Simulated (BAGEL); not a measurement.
# The cost of calculations on C2HF2O

C2HF2O has 6 atoms, and is taken here with a charge of +1 and with spin multiplicity 1. A run at the B3LYP/6-311+G** level (116 basis functions) needed 11 s in BAGEL, on 1 thread of an Arm Neoverse V1. Every run below took under a minute.

Neighbour distances: C–F 1.34 to 1.36 Å, C–O 1.18 Å, C–C 1.51 Å, C–H 1.11 Å. Single points, run with BAGEL 1.2.2. Settings: 6-311+G** (116 functions); density fitting with qzvpp-jkfit. Each run used 1 thread of an Arm Neoverse V1.

| Method | Energy (hartree) | HOMO–LUMO gap (eV) | Wall time |
| --- | --- | --- | --- |
| HF | −349.73233 | 14.51 | 1.8 s |
| B3LYP | −351.39562 | 4.98 | 11 s |
| PBE0 | −351.03493 | 5.54 | 12 s |

No ratio to HF is drawn for B3LYP or PBE0, because of a very short run.

The B3LYP run was launched with `BAGEL_NUM_THREADS=1 BAGEL dft.json > dft.out`.

Each time is the wall time of a single run on a host shared with other jobs, which makes it rough. The results hold for the settings shown, and need not be converged.
